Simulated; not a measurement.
# The cost of calculations on C5H7FOSi

C5H7FOSi (SMILES COC1=CC=C(F)[SiH2]1) has 15 atoms, and is taken here as neutral and with spin multiplicity 1. A run at the r²SCAN-D4/def2-SVP level (151 basis functions) needed 3.9 s, on 2 threads of an Arm Neoverse V2. Every run below took under ten seconds.

Neighbour distances include: Si–C 1.89 to 1.91 Å, C–F 1.35 Å, C–O 1.35 to 1.41 Å, C–C 1.34 to 1.45 Å. Single points, computed with an electronic-structure code. Each run used 2 threads of an Arm Neoverse V2.

| Method | Basis | Energy (hartree) | HOMO–LUMO gap (eV) | Wall time | Notes |
| --- | --- | --- | --- | --- | --- |
| r²SCAN-D4 | def2-SVP (151 functions) | −658.64598 | 3.02 | 3.9 s | no search from other starts |
| HF | STO-3G (51 functions) | −648.54003 | – | 0.30 s |  |

No cost ratio is given, since the runs differ in settings.

The r²SCAN-D4/def2-SVP run was launched with `dft run input.yaml --threads 2 --pin off --max-ram 5220MiB --events-out events.jsonl --progress --plain --runs-dir runs`.

Each time is the wall time of a single run on a host shared with other jobs, which makes it rough. The program was a development build of December 2026, and later builds may differ in speed. Unless noted, its times include a search for a lower state from other starts. The results hold for the settings shown, and need not be converged.
